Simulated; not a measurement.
# PNHO: results and run times by method

PNHO (SMILES [NH+]1=PO1) has 4 atoms, and is taken here with a charge of +1 and with spin multiplicity 1. A run at the CCSD(T)/def2-TZVPP level (118 basis functions) finished in 15 s, on 1 thread of an Intel Xeon at 2.5 GHz (Skylake/Cascade Lake). Every run below took under a minute.

Neighbour distances: P–O 1.56 Å, P–N 1.64 Å, N–O 1.58 Å, N–H 1.03 Å. Single points, computed with an electronic-structure code. Each run used 1 thread of an Intel Xeon at 2.5 GHz (Skylake/Cascade Lake).

| Method | Basis | Energy (hartree) | Correlation energy (hartree) | HOMO–LUMO gap (eV) | Wall time | Notes |
| --- | --- | --- | --- | --- | --- | --- |
| PBE0 | def2-TZVPD (129 functions) | −471.30490 | – | 4.86 | 6.0 s | also forces |
| CCSD(T) | def2-TZVPP (118 functions) | −470.89330 | −0.60459 | – | 15 s | 7 frozen orbitals |

No ratio is drawn from the two times, since the runs differ in settings.

Another geometry was used too. Neighbour distances: P–O 1.56 Å, P–N 1.58 Å, N–O 1.51 Å, N–H 1.02 Å. Single point, computed with an electronic-structure code. Settings: def2-SVP (51 functions); no search from other starts. r²SCAN-D4 took 1.6 s on 1 thread of an Intel Xeon at 2.5 GHz (Skylake/Cascade Lake). Result: energy −471.18275 hartree.

The CCSD(T)/def2-TZVPP run was launched with `dft run input.yaml --threads 1 --pin off --max-ram 2610MiB --events-out events.jsonl --progress --plain --runs-dir runs`.

Each time is the wall time of a single run on a host shared with other jobs, which makes it rough. The times of the program are those of a development build of December 2026. Unless noted, its times include a search for a lower state from other starts. The results hold for the settings shown, and need not be converged.
